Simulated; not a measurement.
# C2H9NOSi2: results and run times by method

C2H9NOSi2 (SMILES C=C[Si](N)(O)[SiH3]) has 15 atoms, and is taken here as neutral and with spin multiplicity 1. A run at the CCSD(T)/def2-TZVPP level (334 basis functions) finished in 10 s, on one NVIDIA H100 GPU and 2 threads of an AMD EPYC 7R13 (Zen 3). Every run below took under a minute.

Neighbour distances include: Si–Si 2.34 Å, Si–O 1.66 Å, Si–N 1.71 Å, Si–C 1.86 Å. Single points, computed with an electronic-structure code. Hardware for each run: one NVIDIA H100 GPU and 2 threads of an AMD EPYC 7R13 (Zen 3).

| Method | Basis | Energy (hartree) | Correlation energy (hartree) | HOMO–LUMO gap (eV) | Dipole (D) | Wall time | Notes |
| --- | --- | --- | --- | --- | --- | --- | --- |
| PBE-D4 | def2-TZVPP (334 functions) | −790.20873 | – | 4.42 | 2.67 | 3.2 s | also forces |
| r²SCAN-D4 | def2-TZVPP (334 functions) | −790.59274 | – | 4.89 | 2.71 | 3.2 s | also forces |
| PBE0-D4 | def2-TZVPP (334 functions) | −790.28138 | – | 6.64 | – | 2.5 s |  |
| ωB97M-V | def2-TZVPP (334 functions) | −790.62720 | – | 10.74 | 2.74 | 4.1 s | also forces |
| ωB97X-V | def2-TZVPP (334 functions) | −790.60265 | – | 11.11 | – | 6.5 s |  |
| B2PLYP | def2-TZVPP (334 functions) | −790.35191 | – | – | – | 3.3 s | 14 frozen orbitals |
| MP2 | def2-QZVPP (638 functions) | −789.46033 | −1.09877 | – | – | 6.5 s | 14 frozen orbitals |
| CCSD(T) | def2-TZVPP (334 functions) | −789.45897 | −1.12561 | – | – | 10 s | 14 frozen orbitals |

No ratio to PBE-D4/def2-TZVPP is drawn for the higher levels, because of different settings or a GPU on a shared host.

The CCSD(T)/def2-TZVPP run was launched with `dft run in.yaml --threads 2 --pin off --events-out ev --progress --plain --max-ram 22528MiB --backend cuda --devices 0, --max-vram 18GiB`.

Times are wall-clock times, each measured once on a host shared with other jobs, which makes it rough. Other jobs may have used the GPU too. The program was a development build of December 2026, and later builds may differ in speed. Unless noted, its times include a search for a lower state from other starts. Results belong to these settings; their convergence is not shown here.
